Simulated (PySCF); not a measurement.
# What BP86 and ωB97X cost for BiPH3

BiPH3 has 5 atoms, and is taken here with a charge of +3 and with spin multiplicity 1. A run at the ωB97X level (59 basis functions) needed 1.7 s in PySCF, on 2 threads of an Arm Neoverse V1, building on an earlier run. Every run below took under ten seconds.

Neighbour distances: Bi–P 2.89 Å, P–H 1.43 Å. Single points with forces, run with PySCF 2.14.0. Settings: Bi def2-SVP with ECP60, P def2-SVP, H def2-SVP (59 functions); density fitting; started from an earlier run. Hardware for each run: 2 threads of an Arm Neoverse V1.
- BP86: 1.5 s; energy −556.35228 hartree, HOMO–LUMO gap 1.80 eV
- ωB97X: 1.7 s; energy −556.20141 hartree, HOMO–LUMO gap 7.84 eV

No cost ratio is given, because of a start from an earlier run.

The ωB97X run was launched with `OMP_NUM_THREADS=2 python run.py`.

Each time is the wall time of a single run on a shared host, where other jobs can slow it. Results belong to these settings; their convergence is not shown here.
